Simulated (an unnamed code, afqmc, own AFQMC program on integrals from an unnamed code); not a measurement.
# BH4 at 16 levels of theory: results, times and hardware

BH4 has 5 atoms, and is taken here with a charge of +1 and with spin multiplicity 3, which need not be its ground state. A run at the CCSD(T)/def2-QZVPP level (177 basis functions) took 12 s in the unnamed code, on 4 threads of an Arm Neoverse V1.

Neighbour distances: B–H 1.26 Å. The geometry need not be a minimum. Single points, computed with the unnamed code.

| Method | Basis | Energy (hartree) | Correlation energy (hartree) | Wall time | Hardware | Notes |
| --- | --- | --- | --- | --- | --- | --- |
| PBE | cc-pVDZ (34 functions) | −26.66289 | – | 0.39 s | 1 thread, Arm Neoverse V2 | unrestricted |
| r²SCAN | cc-pVDZ (34 functions) | −26.69523 | – | 0.84 s | 1 thread, Arm Neoverse V2 | unrestricted |
| HF | cc-pVDZ (34 functions) | −26.49515 | – | 0.09 s | 1 thread, Arm Neoverse V2 | unrestricted |
| B3LYP | cc-pVDZ (34 functions) | −26.71930 | – | 0.39 s | 1 thread, Arm Neoverse V2 | unrestricted |
| PBE0 | cc-pVDZ (34 functions) | −26.67246 | – | 0.39 s | 1 thread, Arm Neoverse V2 | unrestricted |
| ωB97M-V | cc-pVDZ (34 functions) | −26.67221 | – | 1.5 s | 1 thread, Arm Neoverse V2 | unrestricted |
| B2PLYP | cc-pVDZ (34 functions) | −26.66543 | – | 0.48 s | 1 thread, Arm Neoverse V2 | 1 frozen orbital; unrestricted |
| MP2 | def2-SVPD (52 functions) | −26.56610 | −0.08927 | 0.42 s | 1 thread, Arm Neoverse V1 | 1 frozen orbital; unrestricted; also forces |
| RPA@PBE | cc-pVDZ (34 functions) | −26.69406 | −0.20524 | 0.48 s | 1 thread, Arm Neoverse V2 | 1 frozen orbital; unrestricted |
| MRCISD+Q(4,4) | cc-pVDZ (34 functions) | −26.60769 | – | 0.51 s | 1 thread, Arm Neoverse V2 | frozen core; restricted open-shell |
| CCSD(T) | cc-pVDZ (34 functions) | −26.60669 | −0.11155 | 0.27 s | 1 thread, Arm Neoverse V2 | 1 frozen orbital; unrestricted |
| CCSD(T) | def2-QZVPP (177 functions) | −26.64215 | −0.13416 | 12 s | 4 threads, Arm Neoverse V1 | 1 frozen orbital; unrestricted |
| CCSDT | cc-pVDZ (34 functions) | −26.60723 | −0.11209 | 1.7 s | 1 thread, Arm Neoverse V1 | 1 frozen orbital; unrestricted |
| CCSDT(Q) | cc-pVDZ (34 functions) | −26.60727 | −0.11212 | 2.4 s | 1 thread, Arm Neoverse V2 | 1 frozen orbital; unrestricted |
| CCSDTQ | cc-pVDZ (34 functions) | −26.60728 | −0.11213 | 19 s | 1 × NVIDIA H100 + 1 thread, AMD EPYC 7R13 (Zen 3) | 1 frozen orbital; unrestricted |
| full CI | cc-pVDZ (34 functions) | −26.60725 | – | 43 s | 1 thread, Arm Neoverse V2 | 1 frozen orbital; restricted open-shell |

No ratio to PBE/cc-pVDZ is drawn for the higher levels, because of different hardware or settings or searches for a lower state. CCSDTQ/cc-pVDZ lies 0.59 millihartree below CCSD(T)/cc-pVDZ.

The geometry is the same as above. Single points, computed with afqmc (an in-house AFQMC program). Settings: cc-pVDZ (34 functions); unrestricted; 6 correlated electrons; integrals made beforehand.

| Method | Energy (hartree) | Hardware | Notes |
| --- | --- | --- | --- |
| AFQMC/HF | −26.60662 | 1 thread, Arm Neoverse V1 | phaseless, with the HF trial state; statistical error 0.87 millihartree |
| AFQMC/HF | −26.60557 | 1 × NVIDIA H100 + 2 threads, AMD EPYC 7R13 (Zen 3) | phaseless, with the HF trial state; statistical error 0.52 millihartree |

The CCSD(T)/def2-QZVPP run was launched with `dft run in.yaml --threads 4 --pin off --events-out ev --progress --plain --max-ram 9574MiB`.

Each time is the wall time of a single run on a host shared with other jobs, which makes it rough. Other jobs may have used the GPU too. The times of the unnamed code are those of a development build of December 2026. Unless noted, its times include a search for a lower state from other starts. The results hold for the settings shown, and need not be converged.
